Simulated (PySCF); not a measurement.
# Timings for CH8AlAs: PBE, B3LYP and more

CH8AlAs (SMILES [CH3][AlH2-][AsH3+]) has 11 atoms, and is taken here as neutral and with spin multiplicity 1. An NMR calculation at the B3LYP/pcSseg-2 level (254 basis functions) took 29 s in PySCF, on 1 thread of an Arm Neoverse V1.

Neighbour distances include: Al–As 2.64 Å, Al–C 1.97 Å, As–H 1.51 Å, Al–H 1.60 to 1.61 Å. NMR calculations, computed with PySCF 2.14.0 (with in-house routines). Settings: pcSseg-2 (254 functions); density fitting. Each run used 1 thread of an Arm Neoverse V1.
- KT2: 36 s; mean C shielding 195.4 ppm, mean H shielding 28.95 ppm, HOMO–LUMO gap 5.07 eV
- PBE: 35 s; mean C shielding 193.1 ppm, mean H shielding 28.93 ppm, HOMO–LUMO gap 5.08 eV
- B3LYP: 29 s; mean C shielding 192.4 ppm, mean H shielding 29.24 ppm, HOMO–LUMO gap 6.68 eV
- PBE0: 28 s; mean C shielding 197.6 ppm, mean H shielding 29.05 ppm, HOMO–LUMO gap 7.11 eV
- mPW1PW91: 28 s; mean C shielding 196.8 ppm, mean H shielding 29.11 ppm, HOMO–LUMO gap 7.14 eV

On like hardware and at like settings, PBE0 took about 0.80 times as long as PBE. A ratio under one can come from fewer iterations or a quieter host.

Times are wall-clock times, each measured once on a shared host, where other jobs can slow it. The results hold for the settings shown, and need not be converged.
